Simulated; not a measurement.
# MoCl6 at 2 levels of theory: results, times and hardware

The system is a crystal of composition MoCl6. A run at the r²SCAN level (7 atoms, 6×6×6 k mesh) needed 19 s, on 1 thread of an Intel Xeon 6975P-C (Granite Rapids).

Cell: 7 atoms, space group R-3, edges of 7.130 Å, angles of 56.3°, 33.47 Å³ per atom. Single points with forces and stress, computed with an electronic-structure code. Settings: a 6×6×6 k mesh; no spin polarisation. Each one ran with 1 thread of an Intel Xeon 6975P-C (Granite Rapids).

| Method | Basis | Gap (eV) | Pressure (GPa) | Largest force (eV/Å) | Wall time | Notes |
| --- | --- | --- | --- | --- | --- | --- |
| PBE | PAW, 420 eV | 1.29 | 0.0 | 0.010 | 90 s | also bands on a path, DOS, Bader charges, populations and fields on a grid |
| r²SCAN | PAW, 500 eV | 1.46 | −0.9 | 0.134 | 19 s |  |

No cost ratio is given, since the runs differ in settings.

The r²SCAN run was launched with `dft run input.yaml --threads 1 --pin off --max-ram 2560MiB --backend cpu --events-out ev --progress --plain --runs-dir out`.

Each time is the wall time of a single run on a host shared with other jobs, which makes it rough. The program was a development build of December 2026, and later builds may differ in speed. Gaps are read on the k mesh, which can miss the band edges. Results belong to these settings; their convergence is not shown here.
